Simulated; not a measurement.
# How long does r²SCAN take for CaZn3?

The system is a crystal of composition CaZn3. A relaxation of cell and atoms at the r²SCAN level (8 atoms, 8×8×8 k mesh) took 1.8 min, on 1 thread of a virtual AMD Turin (Zen 5). Every run below took under five minutes.

Starting cell: 8 atoms, space group Pm-3n, edges of 5.442 Å, angles of 90°, 20.14 Å³ per atom. Relaxations of cell and atoms, run with an electronic-structure code. Settings: an 8×8×8 k mesh; no spin polarisation.

| Method | Basis | Relaxed volume (Å³/atom) | Gap (eV) | Wall time | Hardware |
| --- | --- | --- | --- | --- | --- |
| PBE | PAW, 420 eV | 20.85 | none | 47 s | 1 thread, Intel Xeon 6975P-C (Granite Rapids) |
| r²SCAN | PAW, 500 eV | 19.96 | none | 1.8 min | 1 thread, virtual AMD Turin (Zen 5) |

No ratio is drawn from the two times, since the runs differ in hardware and settings.

The r²SCAN run was launched with `dft run input.yaml --threads 1 --pin off --max-ram 3072MiB --backend cpu --events-out ev --progress --plain --runs-dir out`.

Each time is the wall time of a single run on a host shared with other jobs, which makes it rough. The program was a development build of December 2026, and later builds may differ in speed. Results belong to these settings; their convergence is not shown here.
